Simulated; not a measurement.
# Timings for GaAlSiH5F: HF and r²SCAN

GaAlSiH5F has 9 atoms, and is taken here as neutral and with spin multiplicity 1. A run at the r²SCAN-D4/def2-SVP level (107 basis functions) took 1.0 s, on 2 threads of an Intel Xeon 6975P-C (Granite Rapids). Every run below took under ten seconds.

Neighbour distances: Ga–F 1.82 Å, Al–Si 2.51 Å, Si–H 1.49 to 1.50 Å, Al–H 1.57 to 1.62 Å. No bond of normal length joins AlSiH5 and GaF, which come within 2.80 Å. Single points, run with an electronic-structure code. Each one ran with 2 threads of an Intel Xeon 6975P-C (Granite Rapids).

| Method | Basis | Energy (hartree) | HOMO–LUMO gap (eV) | Wall time | Notes |
| --- | --- | --- | --- | --- | --- |
| r²SCAN-D4 | def2-SVP (107 functions) | −2558.96457 | 1.17 | 1.0 s | no search from other starts |
| HF | STO-3G (46 functions) | −2526.25793 | – | 0.64 s |  |

No ratio is drawn from the two times, since the runs differ in settings.

The r²SCAN-D4/def2-SVP run was launched with `dft run input.yaml --threads 2 --pin off --max-ram 4350MiB --events-out events.jsonl --progress --plain --runs-dir runs`.

Each time is the wall time of a single run on a shared host, where other jobs can slow it. The times of the program are those of a development build of December 2026. Unless noted, its times include a search for a lower state from other starts. Results belong to these settings; their convergence is not shown here.
